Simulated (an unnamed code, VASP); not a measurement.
# The cost of calculations on B31As33

The system is a supercell of composition B31As33 with a charge of +2 per cell. A run at the HSE06 level (64 atoms, 1×1×1 shifted k mesh) took 17 s in the unnamed code, on one NVIDIA GB200 GPU and 8 threads of an Arm Neoverse V2.

Cell: 64 atoms, edges of 9.536 Å, angles of 90°, 13.55 Å³ per atom. Single point with forces, populations and analysis of states, run with the unnamed code. Settings: plane waves to 420 eV with PAW; a 1×1×1 shifted k mesh; no spin polarisation; symmetry off. HSE06 took 17 s on one NVIDIA GB200 GPU and 8 threads of an Arm Neoverse V2. Result: largest force 0.222 eV/Å.

At one k point in this cell, the results of HSE06 may be off.

The cell is the same as above. Single point with forces and stress, computed with VASP 6.6.1. Settings: plane waves to 420 eV with PAW (As, B); a 1×1×1 shifted k mesh; no spin polarisation; symmetry off; PBEsol. Result: largest force 0.247 eV/Å.

The HSE06 run was launched with `dft run in.yaml --threads 8 --pin off --max-ram 118750MiB --runs-dir r --events-out ev --progress --plain --backend cuda --devices 0, --max-vram 170GiB`.

Times are wall-clock times, each measured once on a shared host, where other jobs can slow it. Other jobs may have used the GPU too. The times of the unnamed code are those of a development build of December 2026. Results belong to these settings; their convergence is not shown here.
